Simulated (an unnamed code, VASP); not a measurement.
# Timings for Tl3PS4: PBEsol and r²SCAN

The system is a crystal of composition Tl3PS4. A relaxation of cell and atoms at the r²SCAN+rVV10 level (8 atoms, 4×4×4 k mesh) needed 1.9 h in VASP, with 1 MPI rank on an AMD EPYC (Zen 5).

Starting cell: 8 atoms, space group P-43m, edges of 7.538 Å, angles of 90°, 53.55 Å³ per atom. Relaxation of cell and atoms, computed with VASP 6.6.1. Settings: plane waves to 550 eV with PAW (P, S, Tl_d); a 4×4×4 k mesh; no spin polarisation. r²SCAN+rVV10 took 1.9 h with 1 MPI rank on an AMD EPYC (Zen 5). Result: relaxed volume 55.06 Å³/atom, gap 2.92 eV.

The time of r²SCAN+rVV10 includes a first relaxation with PBE, which took 20 min.

Starting cell: 8 atoms, space group P-43m, edges of 6.197 Å, angles of 90°, 29.75 Å³ per atom. Relaxation of cell and atoms, computed with the unnamed code. Further output: fields on a grid. Settings: plane waves to 420 eV with PAW; a 4×4×4 k mesh; no spin polarisation; PBEsol. Result: relaxed volume 53.55 Å³/atom, gap 2.56 eV.

Each step of the r²SCAN+rVV10 run was launched with `mpirun -np 1 vasp_std > vasp.out`.

Each time is the wall time of a single run on a host shared with other jobs, which makes it rough. Gaps are read on the k mesh, which can miss the band edges. Results belong to these settings; their convergence is not shown here.
